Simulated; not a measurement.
# Al32As31O at 4 levels of theory: results, times and hardware

The system is a supercell of composition Al32As31O with a charge of +1 per cell. A run at the HSE06 level (64 atoms, 1×1×1 shifted k mesh) needed 26 s, on one NVIDIA GB200 GPU and 8 threads of an Arm Neoverse V2.

Cell: 64 atoms, edges of 11.348 Å, angles of 90°, 22.83 Å³ per atom. Single points with forces, populations and analysis of states, run with an electronic-structure code. Settings: plane waves to 420 eV with PAW; a 1×1×1 shifted k mesh; no spin polarisation; symmetry off.

| Method | Gap (eV) | Largest force (eV/Å) | Wall time | Hardware |
| --- | --- | --- | --- | --- |
| LDA | 1.12 | 0.027 | 5.6 s | 1 × NVIDIA H100 + 2 threads, AMD EPYC 7R13 (Zen 3) |
| PBE | 1.20 | 0.038 | 6.1 s | 1 × NVIDIA H100 + 2 threads, AMD EPYC 7R13 (Zen 3) |
| HSE06 | 1.89 | 0.086 | 26 s | 1 × NVIDIA GB200 + 8 threads, Arm Neoverse V2 |
| PBE0 | 2.57 | 0.098 | 62 s | 1 × NVIDIA H100 + 2 threads, AMD EPYC 7R13 (Zen 3) |

No ratio to PBE is drawn for HSE06 or PBE0, because of different hardware or a GPU on a shared host. The gap is 0.69 eV wider with HSE06 than with PBE.

The HSE06 run was launched with `dft run in.yaml --threads 8 --pin off --max-ram 118750MiB --runs-dir r --events-out ev --progress --plain --backend cuda --devices 0, --max-vram 170GiB`.

Times are wall-clock times, each measured once on a shared host, where other jobs can slow it. Other jobs may have used the GPU too. The program was a development build of December 2026, and later builds may differ in speed. Gaps lie between the cell's highest filled and lowest empty level on the k mesh. The results hold for the settings shown, and need not be converged.
